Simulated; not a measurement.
The cost of calculations on C3H11NO3Si

C3H11NO3Si has 19 atoms, and is taken here as neutral and with spin multiplicity 1. A run at the CCSD(T)/def2-TZVPP level took 20 s, on one NVIDIA H100 GPU and 2 threads of an AMD EPYC 7R13 (Zen 3). Every run below took under a minute.

Neighbour distances include: Si–O 1.64 to 1.65 Å, Si–N 1.71 Å, C–O 1.40 Å, N–H 1.01 Å. Single points, run with an electronic-structure code. Settings: def2-TZVPP.

Method     Energy (hartree)  Dipole (D)  Wall time  Hardware                                            Notes
LDA        −686.84411        1.17        1.6 s      8 threads, Intel Xeon 6975P-C (Granite Rapids)      also forces
PBE-D4     −690.57914        1.14        2.3 s      8 threads, Intel Xeon 6975P-C (Granite Rapids)      also forces
B97M-V     −691.04420        1.15        6.3 s      8 threads, Intel Xeon 6975P-C (Granite Rapids)      also forces
r²SCAN-D4  −690.95839        1.15        3.2 s      8 threads, Intel Xeon 6975P-C (Granite Rapids)      also forces
B3LYP-D4   −691.24989        1.15        4.6 s      8 threads, Intel Xeon 6975P-C (Granite Rapids)      also forces
PBE0-D4    −690.63109        1.16        4.3 s      8 threads, Intel Xeon 6975P-C (Granite Rapids)      also forces
ωB97M-V    −691.02358        1.16        8.1 s      8 threads, Intel Xeon 6975P-C (Granite Rapids)      also forces
PBE-QIDH   −690.48635        –           5.9 s      8 threads, Intel Xeon 6975P-C (Granite Rapids)
MP2        −689.88923        –           4.6 s      8 threads, Intel Xeon 6975P-C (Granite Rapids)
CCSD(T)    −690.00330        –           20 s       1 × NVIDIA H100 + 2 threads, AMD EPYC 7R13 (Zen 3)

With matching settings and hardware, r²SCAN-D4 took about 1.4 times as long as PBE-D4, and ωB97M-V about 3.6 times. No ratio to PBE-D4 is drawn for PBE-QIDH, MP2 or CCSD(T), since the runs differ in hardware or settings.

The MP2 run was launched with:
    dft run input.yaml --threads 8 --pin off --max-ram 18432MiB --backend cpu --events-out ev --progress --plain --runs-dir out

Times are wall-clock times, each measured once on a host shared with other jobs, which makes it rough. Other jobs may have used the GPU too. The times of the program are those of a development build of December 2026. Unless noted, its times include a search for a lower state from other starts. Results belong to these settings; their convergence is not shown here.
